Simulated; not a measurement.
# What PBE and CCSD(T) cost for Si2HOCl

Si2HOCl has 5 atoms, and is taken here as neutral and with spin multiplicity 1. A run at the CCSD(T)/def2-TZVPP level (171 basis functions) needed 22 s, on 2 threads of an Intel Xeon Platinum 8488C (Sapphire Rapids). Every run below took under a minute.

Neighbour distances: Si–Cl 2.06 Å, Si–Si 2.22 Å, Si–O 1.63 Å, O–H 0.96 Å. Single points, computed with an electronic-structure code. Settings: def2-TZVPP (171 functions). Each one ran with 2 threads of an Intel Xeon Platinum 8488C (Sapphire Rapids).
- PBE-D4: 2.8 s; energy −1114.52064 hartree
- r²SCAN-D4: 3.7 s; energy −1114.94954 hartree
- B3LYP-D4: 2.8 s; energy −1115.13333 hartree
- PBE0-D4: 2.7 s; energy −1114.60146 hartree, HOMO–LUMO gap 1.87 eV
- ωB97M-V: 15 s; energy −1114.99493 hartree
- CCSD(T) (16 frozen orbitals): 22 s; energy −1113.56251 hartree, correlation energy −0.69298 hartree

On like hardware and at like settings, r²SCAN-D4 took about 1.3 times as long as PBE-D4, ωB97M-V about 5.4 times and CCSD(T) about 7.8 times.

The CCSD(T) run was launched with `dft run in.yaml --threads 2 --pin off --events-out ev --progress --plain --max-ram 4352MiB`.

Each time is the wall time of a single run on a shared host, where other jobs can slow it. The program was a development build of December 2026, and later builds may differ in speed. Unless noted, its times include a search for a lower state from other starts. The results hold for the settings shown, and need not be converged.
